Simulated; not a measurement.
# What PBEsol and HSE06 cost for Ga16As9P7

The system is a periodic cell of composition Ga16As9P7. A run at the HSE06 level (64 atoms, 1×1×1 k mesh) finished in 44 s, on one NVIDIA H100 GPU and 4 threads of an AMD EPYC 7R13 (Zen 3). Every run below took under a minute.

Cell: 64 atoms, space group P1, edges of 11.122 Å, angles of 90°, 21.50 Å³ per atom. Single point with forces, populations and analysis of states, run with an electronic-structure code. Settings: plane waves to 420 eV with PAW; a 1×1×1 k mesh; no spin polarisation. HSE06 took 44 s on one NVIDIA H100 GPU and 4 threads of an AMD EPYC 7R13 (Zen 3). Result: gap 1.92 eV, largest force 0.087 eV/Å.

Starting cell: 64 atoms, space group P1, edges of 11.125 Å, angles of 90°, 21.51 Å³ per atom. Relaxation of the atoms and part of the cell, run with an electronic-structure code. Further output: populations. Settings: plane waves to 420 eV with PAW; a 1×1×1 shifted k mesh; no spin polarisation; symmetry off. PBEsol took 8.8 s on one NVIDIA H100 GPU and 4 threads of an AMD EPYC 7R13 (Zen 3). Result: relaxed volume 21.50 Å³/atom, gap 1.48 eV.

The HSE06 run was launched with `dft run in.yaml --threads 4 --pin off --max-ram 42750MiB --runs-dir r --events-out ev --progress --plain --backend cuda --devices 0, --max-vram 37GiB`.

Each time is the wall time of a single run on a host shared with other jobs, which makes it rough. Other jobs may have used the GPU too. The times of the program are those of a development build of December 2026. Gaps are read on the k mesh, which can miss the band edges. Results belong to these settings; their convergence is not shown here.
